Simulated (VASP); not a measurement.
# How long does r²SCAN take for LiBeNH4F4?

The system is a periodic cell of composition LiBeNH4F4. A run at the r²SCAN level (44 atoms, 3×5×3 k mesh) needed 5.1 min in VASP, on one NVIDIA H100 GPU and 4 MPI ranks on an AMD EPYC 7R13 (Zen 3). Every run below took under ten minutes.

Cell: 44 atoms, space group Pca2_1, edges of 9.022, 5.288 and 8.623 Å, angles of 90°, 9.35 Å³ per atom. Single points with forces, stress and field gradients, run with VASP 6.6.1. Settings: a 3×5×3 k mesh; no spin polarisation. Each one ran with one NVIDIA H100 GPU and 4 MPI ranks on an AMD EPYC 7R13 (Zen 3).
- PBE (plane waves to 650 eV with PAW (Be, F, H, Li_sv, N)): 2.5 min; gap 6.92 eV, pressure 2.1 GPa, largest force 0.046 eV/Å
- r²SCAN (plane waves to 720 eV with PAW (Be, F, H, Li_sv, N)): 5.1 min; gap 7.60 eV, pressure −0.7 GPa, largest force 0.288 eV/Å

No ratio is drawn from the two times, since the runs differ in settings. The time of r²SCAN includes a first step with PBE, which took 1.8 min. A busy host probably lengthened the run of r²SCAN.

Each step of the r²SCAN run was launched with `mpirun -np 4 vasp_std > vasp.out`.

Times are wall-clock times, each measured once on a shared host, where other jobs can slow it. Other jobs may have used the GPU too. Gaps are read on the k mesh, which can miss the band edges. The results hold for the settings shown, and need not be converged.
